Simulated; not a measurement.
# What PBE and r²SCAN cost for PrC

The system is a crystal of composition PrC. A run at the r²SCAN level (4 atoms, 12×12×6 k mesh) needed 53 s, on 2 threads of an Arm Neoverse V2. Every run below took under a minute.

Cell: 4 atoms, space group Fm-3m, edges of 3.653, 3.653 and 7.306 Å, angles of 60°, 17.24 Å³ per atom. Single points with forces, stress, populations and fields on a grid, computed with an electronic-structure code. Settings: a 12×12×6 k mesh; spin-polarised. Each one ran with 2 threads of an Arm Neoverse V2.

| Method | Basis | Gap (eV) | Pressure (GPa) | Wall time | Notes |
| --- | --- | --- | --- | --- | --- |
| PBE | PAW, 420 eV | none | 0.0 | 50 s | started from an earlier run; also bands on a path, DOS and Bader charges |
| r²SCAN | PAW, 500 eV | none | 1.8 | 53 s |  |

No cost ratio is given, since the runs differ in settings.

The r²SCAN run was launched with `dft run input.yaml --threads 2 --pin off --max-ram 2662MiB --backend cpu --events-out ev --progress --plain --runs-dir out`.

Each time is the wall time of a single run on a shared host, where other jobs can slow it. The program was a development build of December 2026, and later builds may differ in speed. With spin, its times can include a search for a lower state. Some runs may not have reached the lowest state. The results hold for the settings shown, and need not be converged.
